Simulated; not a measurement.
# How long does r²SCAN take for NaZn23O24?

The system is a supercell of composition NaZn23O24 with a charge of −1 per cell. A run at the r²SCAN level (48 atoms, 3×2×2 k mesh) needed 88 s, on 4 threads of an Intel Xeon 6975P-C (Granite Rapids).

Starting cell: 48 atoms, edges of 9.748, 6.499 and 10.408 Å, angles of 90°, 90° and 120°, 11.90 Å³ per atom. Relaxation of the atoms, run with an electronic-structure code. Further output: populations and field gradients. Settings: plane waves to 420 eV with PAW; a 3×4×3 k mesh; no spin polarisation. PBE took 10 min on 4 threads of an Intel Xeon Platinum 8259CL (Cascade Lake). Result: gap 0.80 eV.

Another structure of this composition: 48 atoms, edges of 6.499, 9.748 and 10.411 Å, angles of 90°, 90° and 120°, 11.90 Å³ per atom. Single point with forces, stress, populations and field gradients, run with an electronic-structure code. Settings: plane waves to 500 eV with PAW; a 3×2×2 k mesh; no spin polarisation. r²SCAN took 88 s on 4 threads of an Intel Xeon 6975P-C (Granite Rapids). Result: gap 1.23 eV, largest force 0.161 eV/Å.

The r²SCAN run was launched with `dft run input.yaml --threads 4 --pin off --max-ram 8192MiB --backend cpu --events-out ev --progress --plain --runs-dir out`.

Times are wall-clock times, each measured once on a shared host, where other jobs can slow it. The times of the program are those of a development build of December 2026. Gaps lie between the cell's highest filled and lowest empty level on the k mesh. Results belong to these settings; their convergence is not shown here.
